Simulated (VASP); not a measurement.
# Timings for YIn2O4Br: PBE and HSE06

The system is a crystal of composition YIn2O4Br. A run at the HSE06 level (8 atoms, 3×3×1 k mesh) took 13 min in VASP, with 1 MPI rank on an Intel Xeon Platinum 8375C (Ice Lake).

Cell: 8 atoms, space group P4/mmm, edges of 3.777, 3.777 and 8.719 Å, angles of 90°, 15.55 Å³ per atom. Single points with forces and stress, computed with VASP 6.6.1. Settings: no spin polarisation.

| Method | Basis | k mesh | Gap (eV) | Pressure (GPa) | Largest force (eV/Å) | Wall time | Hardware |
| --- | --- | --- | --- | --- | --- | --- | --- |
| PBE | PAW (Br, In_d, O, Y_sv), 600 eV | 5×5×2 | none | 3.6 | 1.858 | 79 s | 1 MPI rank, AMD EPYC (Zen 5) |
| HSE06 | PAW (Br, In_d, O, Y_sv), 520 eV | 3×3×1 | none | −0.3 | 3.623 | 13 min | 1 MPI rank, Intel Xeon Platinum 8375C (Ice Lake) |

No cost ratio is given, since the runs differ in hardware and settings. The forces show that the atoms are well away from equilibrium. The time of HSE06 includes a first step with PBE, which took 38 s.

Each step of the HSE06 run was launched with `mpirun -np 1 vasp_std > vasp.out`.

Each time is the wall time of a single run on a shared host, where other jobs can slow it. The 3×3×1 mesh is coarse, and a denser one would cost more. The results hold for the settings shown, and need not be converged.
